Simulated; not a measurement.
# How long does r²SCAN take for MoNH3S2O?

MoNH3S2O has 8 atoms, and is taken here as neutral and with spin multiplicity 1. A run at the r²SCAN-D4/def2-SVP level (110 basis functions) took 2.1 s, on 2 threads of an Intel Xeon Platinum 8488C (Sapphire Rapids).

Neighbour distances include: Mo–S 2.04 to 2.23 Å, S–O 1.58 Å, N–S 1.63 Å, O–H 0.97 Å. Single points, run with an electronic-structure code. Each one ran with 2 threads of an Intel Xeon Platinum 8488C (Sapphire Rapids).

| Method | Basis | Energy (hartree) | HOMO–LUMO gap (eV) | Wall time | Notes |
| --- | --- | --- | --- | --- | --- |
| r²SCAN-D4 | def2-SVP (110 functions) | −995.76308 | 0.23 | 2.1 s | no search from other starts; core potential |
| HF | STO-3G (58 functions) | −4851.29529 | – | 2.0 s |  |

No cost ratio is given, since the runs differ in settings.

The r²SCAN-D4/def2-SVP run was launched with `dft run input.yaml --threads 2 --pin off --max-ram 5220MiB --events-out events.jsonl --progress --plain --runs-dir runs`.

Each time is the wall time of a single run on a host shared with other jobs, which makes it rough. The times of the program are those of a development build of December 2026. Unless noted, its times include a search for a lower state from other starts. Results belong to these settings; their convergence is not shown here.
